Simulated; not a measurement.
# CHGeO: results and run times by method

CHGeO has 4 atoms, and is taken here with a charge of +1 and with spin multiplicity 3, which need not be its ground state. A run at the CCSDT(Q)/cc-pVTZ level (117 basis functions) needed 89 s, on one NVIDIA H100 GPU and 2 threads of an AMD EPYC 7R13 (Zen 3). Every run below took under five minutes.

Neighbour distances: Ge–O 1.79 Å, Ge–C 1.97 Å, O–H 0.96 Å. Single points, run with an electronic-structure code.

| Method | Basis | Energy (hartree) | Correlation energy (hartree) | Wall time | Hardware | Notes |
| --- | --- | --- | --- | --- | --- | --- |
| PBE | cc-pVDZ (60 functions) | −2189.96462 | – | 14 s | 1 thread, Arm Neoverse N1 | unrestricted |
| r²SCAN | cc-pVDZ (60 functions) | −2190.33180 | – | 46 s | 1 thread, Arm Neoverse N1 | unrestricted |
| HF | cc-pVDZ (60 functions) | −2188.21282 | – | 14 s | 1 thread, Arm Neoverse N1 | unrestricted |
| B3LYP | cc-pVDZ (60 functions) | −2190.44604 | – | 8.0 s | 1 thread, Arm Neoverse N1 | unrestricted |
| HSE06 | cc-pVDZ (60 functions) | −2190.00267 | – | 9.5 s | 1 thread, Arm Neoverse N1 | unrestricted |
| ωB97M-V | cc-pVDZ (60 functions) | −2190.24888 | – | 39 s | 1 thread, Arm Neoverse N1 | unrestricted |
| B2PLYP | cc-pVDZ (60 functions) | −2189.88338 | – | 17 s | 1 thread, Arm Neoverse N1 | 16 frozen orbitals; unrestricted |
| MP2 | 6-31G (49 functions) | −2188.05901 | −0.20448 | 6.0 s | 1 thread, Arm Neoverse N1 | 16 frozen orbitals; unrestricted; no search from other starts; also forces |
| RPA@PBE | cc-pVDZ (60 functions) | −2188.72675 | −0.58428 | 16 s | 1 thread, Arm Neoverse N1 | 16 frozen orbitals; unrestricted |
| CCSD(T) | cc-pVDZ (60 functions) | −2188.57725 | −0.37663 | 55 s | 1 thread, Arm Neoverse N1 | 16 frozen orbitals; restricted open-shell |
| CCSDT(Q) | cc-pVDZ (60 functions) | −2188.58133 | −0.38070 | 4.5 min | 1 thread, Arm Neoverse N1 | 16 frozen orbitals; restricted open-shell |
| CCSDT(Q) | cc-pVTZ (117 functions) | −2188.77322 | −0.46287 | 89 s | 1 × NVIDIA H100 + 2 threads, AMD EPYC 7R13 (Zen 3) | 16 frozen orbitals; restricted open-shell |
| CCSDTQ | STO-3G (29 functions) | −2163.35708 | −0.16334 | 2.4 min | 1 thread, Arm Neoverse N1 | 16 frozen orbitals; restricted open-shell |

No ratio to PBE/cc-pVDZ is drawn for the higher levels, because of different hardware or settings or searches for a lower state. ⟨S²⟩ of the unrestricted determinant reaches 2.69, against 2.00 for a pure spin state. CCSDT(Q)/cc-pVDZ lies 4.08 millihartree below CCSD(T)/cc-pVDZ. The T1 diagnostic reaches 0.086, so coupled cluster is less dependable here than usual.

The CCSDT(Q)/cc-pVTZ run was launched with `dft run in.yaml --threads 2 --pin off --events-out ev --progress --plain --max-ram 15360MiB --backend cuda --devices 0, --max-vram 18GiB`.

Times are wall-clock times, each measured once on a host shared with other jobs, which makes it rough. Other jobs may have used the GPU too. The program was a development build of December 2026, and later builds may differ in speed. Unless noted, its times include a search for a lower state from other starts. The results hold for the settings shown, and need not be converged.
